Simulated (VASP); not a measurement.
# B at 2 levels of theory: results, times and hardware

The system is a crystal of composition B. A relaxation of cell and atoms at the r²SCAN level (1 atom, 38×38×38 k mesh) finished in 9.4 min in VASP, with 1 MPI rank on an Intel Xeon.

Starting cell: 1 atom, space group I4/mmm, edges of 2.048 Å, angles of 122.3°, 122.3° and 86°, 5.84 Å³ per atom. Relaxations of cell and atoms, computed with VASP 6.6.1. Settings: a 38×38×38 k mesh; no spin polarisation.
- PBEsol (plane waves to 600 eV with PAW (B)): 88 s with 1 MPI rank on an Intel Xeon 6975P-C (Granite Rapids); relaxed volume 5.83 Å³/atom, no gap
- r²SCAN (plane waves to 550 eV with PAW (B)): 9.4 min with 1 MPI rank on an Intel Xeon; relaxed volume 5.81 Å³/atom, no gap

No cost ratio is given, since the runs differ in hardware and settings. The time of r²SCAN includes a first relaxation with PBE, which took 1.8 min. A busy host probably lengthened the run of PBEsol.

Each step of the r²SCAN run was launched with `mpirun -np 1 vasp_std > vasp.out`.

Times are wall-clock times, each measured once on a host shared with other jobs, which makes it rough. Results belong to these settings; their convergence is not shown here.
